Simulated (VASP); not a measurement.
# SrBeB2Te6 at 2 levels of theory: results, times and hardware

The system is a crystal of composition SrBeB2Te6. A run at the HSE06 level (10 atoms, 2×2×2 k mesh) finished in 14 min in VASP, with 1 MPI rank on an Intel Xeon.

Cell: 10 atoms, space group R-3, edges of 6.544, 6.544 and 8.311 Å, angles of 66.8°, 90° and 60°, 27.45 Å³ per atom. Single points with forces and stress, run with VASP 6.6.1. Settings: no spin polarisation.
- PBE (plane waves to 600 eV with PAW (B, Be, Sr_sv, Te); 6×6×6 mesh): 10 min with 1 MPI rank on an AMD EPYC (Zen 5); no gap, pressure 28.1 GPa, largest force 14.044 eV/Å
- HSE06 (plane waves to 520 eV with PAW (B, Be, Sr_sv, Te); 2×2×2 mesh; PRECFOCK = Fast): 14 min with 1 MPI rank on an Intel Xeon; no gap, pressure 26.4 GPa, largest force 14.011 eV/Å

No ratio is drawn from the two times, since the runs differ in hardware and settings. The forces show that the atoms are well away from equilibrium. The time of HSE06 includes a first step with PBE, which took 63 s.

Each step of the HSE06 run was launched with `mpirun -np 1 vasp_std > vasp.out`.

Each time is the wall time of a single run on a host shared with other jobs, which makes it rough. The 2×2×2 mesh is coarse, and a denser one would cost more. Results belong to these settings; their convergence is not shown here.
